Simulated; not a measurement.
# What PBE and CCSDT(Q) cost for TaN2

TaN2 has 3 atoms, and is taken here with a charge of +1 and with spin multiplicity 7, which need not be its ground state. A run at the CCSDT(Q)/def2-SVP level (60 basis functions) needed 16 s, on one NVIDIA H100 GPU and 2 threads of an AMD EPYC 7R13 (Zen 3). Every run below took under a minute.

Neighbour distances: Ta–N 1.90 Å, N–N 1.20 Å. Single points, computed with an electronic-structure code. Settings: def2-SVP (60 functions); unrestricted; core potential.

| Method | Energy (hartree) | Correlation energy (hartree) | Wall time | Hardware | Notes |
| --- | --- | --- | --- | --- | --- |
| PBE | −165.74728 | – | 11 s | 1 thread, AMD EPYC 7R13 (Zen 3) |  |
| r²SCAN | −165.81298 | – | 24 s | 1 thread, AMD EPYC 7R13 (Zen 3) | also forces |
| HF | −164.72747 | – | 4.6 s | 1 thread, AMD EPYC 7R13 (Zen 3) |  |
| B3LYP | −165.83706 | – | 4.0 s | 1 thread, AMD EPYC 7R13 (Zen 3) |  |
| PBE0 | −165.69614 | – | 3.5 s | 1 thread, AMD EPYC 7R13 (Zen 3) | also forces |
| ωB97M-V | −165.69652 | – | 15 s | 1 thread, AMD EPYC 7R13 (Zen 3) | also forces |
| PBE-QIDH | −165.44593 | – | 11 s | 1 thread, AMD EPYC 7R13 (Zen 3) | 6 frozen orbitals |
| RPA@PBE | −165.22454 | −0.56625 | 13 s | 1 thread, AMD EPYC 7R13 (Zen 3) | 6 frozen orbitals |
| CCSD(T) | −165.06051 | −0.34305 | 40 s | 1 thread, AMD EPYC 7R13 (Zen 3) | 6 frozen orbitals; also forces |
| CCSDT(Q) | −165.06406 | −0.34659 | 16 s | 1 × NVIDIA H100 + 2 threads, AMD EPYC 7R13 (Zen 3) | 6 frozen orbitals |

No ratio to PBE is drawn for the higher levels, because of different hardware or settings or searches for a lower state. Some correlated runs don't start from the lowest Hartree–Fock determinant. CCSDT(Q) lies 3.55 millihartree below CCSD(T). The T1 diagnostic reaches 0.046, so coupled cluster is less dependable here than usual.

The CCSDT(Q) run was launched with `dft run in.yaml --threads 2 --pin off --events-out ev --progress --plain --max-ram 15360MiB --backend cuda --devices 0, --max-vram 18GiB`.

Times are wall-clock times, each measured once on a shared host, where other jobs can slow it. Other jobs may have used the GPU too. The times of the program are those of a development build of December 2026. Unless noted, its times include a search for a lower state from other starts. Results belong to these settings; their convergence is not shown here.
